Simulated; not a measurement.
# Timings for Cs6AlSb3: PBE, r²SCAN and more

The system is a crystal of composition Cs6AlSb3. A relaxation of cell and atoms at the r²SCAN level (20 atoms, 4×4×2 k mesh) needed 5.1 min, on 6 threads of an Intel Xeon Platinum 8488C (Sapphire Rapids). Every run below took under ten minutes.

Starting cell: 20 atoms, space group P2_1/m, edges of 10.845, 6.507 and 12.707 Å, angles of 90°, 101° and 90°, 44.02 Å³ per atom. Relaxations of cell and atoms, computed with an electronic-structure code. Settings: a 4×4×2 k mesh; no spin polarisation. Each run used 6 threads of an Intel Xeon Platinum 8488C (Sapphire Rapids).
- PBE (plane waves to 420 eV with PAW (an earlier set)): 3.9 min; relaxed volume 46.86 Å³/atom, gap 0.52 eV
- PBEsol (plane waves to 420 eV with PAW (an earlier set)): 2.2 min; relaxed volume 42.86 Å³/atom, gap 0.70 eV
- r²SCAN (plane waves to 500 eV with PAW (an earlier set)): 5.1 min; relaxed volume 45.38 Å³/atom, gap 0.97 eV

No ratio to PBE is drawn for r²SCAN, since the runs differ in settings.

The r²SCAN run was launched with `dft run input.yaml --threads 6 --pin off --max-ram 14336MiB --backend cpu --events-out ev --progress --plain --runs-dir out`.

Times are wall-clock times, each measured once on a shared host, where other jobs can slow it. The times of the program are those of a development build of December 2026. Gaps are read on the k mesh, which can miss the band edges. The results hold for the settings shown, and need not be converged.
